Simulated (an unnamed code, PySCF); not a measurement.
# What r²SCAN and CCSD(T) cost for C5H8ClNO

C5H8ClNO (SMILES NC(=O)CCC=CCl) has 16 atoms, and is taken here as neutral and with spin multiplicity 1. A run at the CCSD(T)/def2-SVP level (156 basis functions) needed 50 s in the unnamed code, on 4 threads of an Arm Neoverse V1.

Neighbour distances include: C–Cl 1.74 Å, C–O 1.21 Å, C–N 1.36 Å, C–C 1.33 to 1.53 Å. Single points, computed with the unnamed code. Hardware for each run: 4 threads of an Arm Neoverse V1.
- MP2 (def2-TZVPP, 371 functions; 12 frozen orbitals): 12 s; energy −784.39802 hartree, correlation energy −1.44636 hartree
- CCSD(T) (def2-SVP, 156 functions; 12 frozen orbitals): 50 s; energy −783.68610 hartree, correlation energy −1.26210 hartree

No ratio is drawn from the two times, since the runs differ in settings.

Another geometry was used too. Neighbour distances include: C–Cl 1.72 Å, C–O 1.21 Å, C–N 1.35 Å, C–C 1.32 to 1.53 Å. NMR calculation, computed with PySCF 2.14.0 (with in-house routines). Settings: pcSseg-1 (183 functions); density fitting; WP04. Result: mean C shielding 71.7 ppm, mean H shielding 28.23 ppm, HOMO–LUMO gap 6.19 eV.

Neighbour distances include: C–Cl 1.72 Å, C–O 1.21 Å, C–N 1.35 Å, C–C 1.32 to 1.53 Å. Single point, run with the unnamed code. Settings: def2-SVP (156 functions); no search from other starts. r²SCAN-D4 took 2.2 s on 4 threads of an Arm Neoverse V1. Result: energy −784.92728 hartree.

The CCSD(T)/def2-SVP run was launched with `dft run input.yaml --threads 4 --pin off --max-ram 7830MiB --events-out events.jsonl --progress --plain --runs-dir runs`.

Times are wall-clock times, each measured once on a host shared with other jobs, which makes it rough. The times of the unnamed code are those of a development build of December 2026. Unless noted, its times include a search for a lower state from other starts. Results belong to these settings; their convergence is not shown here.
